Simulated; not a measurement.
# Timings for ScRhSi2: PBE and r²SCAN

The system is a crystal of composition ScRhSi2. A relaxation of cell and atoms at the r²SCAN level (16 atoms, 5×7×3 k mesh) finished in 29 s, on 6 threads of an AMD EPYC 9R45 (Zen 5). Every run below took under ten minutes.

Starting cell: 16 atoms, space group Pnma, edges of 6.292, 4.025 and 9.517 Å, angles of 90°, 15.06 Å³ per atom. Relaxation of cell and atoms, run with an electronic-structure code. Settings: plane waves to 500 eV with PAW (an earlier set); a 5×7×3 k mesh; no spin polarisation. r²SCAN took 29 s on 6 threads of an AMD EPYC 9R45 (Zen 5). Result: relaxed volume 15.12 Å³/atom, no gap.

Starting cell: 16 atoms, space group Pnma, edges of 6.312, 4.028 and 9.533 Å, angles of 90°, 15.15 Å³ per atom. Relaxation of cell and atoms, computed with an electronic-structure code. Settings: plane waves to 420 eV with PAW; a 6×8×4 k mesh; no spin polarisation. PBE took 8.0 min on 1 thread of an Arm Neoverse V1. Result: relaxed volume 15.31 Å³/atom, no gap.

The r²SCAN run was launched with `dft run input.yaml --threads 6 --pin off --max-ram 14336MiB --backend cpu --events-out ev --progress --plain --runs-dir out`.

Times are wall-clock times, each measured once on a host shared with other jobs, which makes it rough. The program was a development build of December 2026, and later builds may differ in speed. Results belong to these settings; their convergence is not shown here.
